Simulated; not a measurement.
# Timings for C2H2Cl3F3HfO: LDA, CCSD(T) and more

C2H2Cl3F3HfO (SMILES FC(F)(F)C[O][Hf]([Cl])([Cl])[Cl]) has 12 atoms, and is taken here as neutral and with spin multiplicity 1. A run at the CCSD(T)/def2-TZVPP level (396 basis functions) finished in 28 s, on one NVIDIA H100 GPU and 4 threads of an AMD EPYC 7R13 (Zen 3). Every run below took under a minute.

Neighbour distances include: Hf–Cl 2.33 to 2.34 Å, Hf–O 1.89 Å, C–F 1.33 to 1.34 Å, C–O 1.38 Å. Single points, run with an electronic-structure code. Settings: core potential. Hardware for each run: one NVIDIA H100 GPU and 4 threads of an AMD EPYC 7R13 (Zen 3).

| Method | Basis | Energy (hartree) | Correlation energy (hartree) | HOMO–LUMO gap (eV) | Dipole (D) | Wall time | Notes |
| --- | --- | --- | --- | --- | --- | --- | --- |
| LDA | def2-TZVPP (396 functions) | −1873.68188 | – | 5.53 | – | 4.8 s |  |
| revPBE-D4 | def2-TZVPP (396 functions) | −1881.03535 | – | 5.65 | – | 4.4 s |  |
| B97M-V | def2-TZVPP (396 functions) | −1880.89450 | – | 6.32 | – | 6.5 s |  |
| r²SCAN-D4 | def2-TZVPP (396 functions) | −1881.10938 | – | 6.17 | 2.44 | 4.1 s | also forces |
| BHLYP-D4 | def2-TZVPP (396 functions) | −1881.09128 | – | 10.10 | – | 5.5 s |  |
| HSE06-D4 | def2-TZVPP (396 functions) | −1880.41464 | – | 7.09 | – | 4.1 s |  |
| PBE0-D4 | def2-TZVPP (396 functions) | −1880.45833 | – | 7.87 | – | 6.5 s |  |
| PBE-QIDH | def2-TZVPP (396 functions) | −1880.06443 | – | – | – | 7.0 s | 21 frozen orbitals |
| MP2 | def2-QZVPP (693 functions) | −1879.09673 | −2.39120 | – | – | 6.0 s | 21 frozen orbitals |
| RPA@PBE | def2-TZVPP (396 functions) | −1879.83605 | −3.33069 | – | – | 8.0 s | 21 frozen orbitals |
| CCSD(T) | def2-TZVPP (396 functions) | −1878.95254 | −2.30516 | – | – | 28 s | 21 frozen orbitals |

No ratio to LDA/def2-TZVPP is drawn for the higher levels, because of different settings or a GPU on a shared host.

The CCSD(T)/def2-TZVPP run was launched with `dft run in.yaml --threads 4 --pin off --events-out ev --progress --plain --max-ram 66560MiB --backend cuda --devices 0, --max-vram 37GiB`.

Each time is the wall time of a single run on a shared host, where other jobs can slow it. Other jobs may have used the GPU too. The times of the program are those of a development build of December 2026. Unless noted, its times include a search for a lower state from other starts. The results hold for the settings shown, and need not be converged.
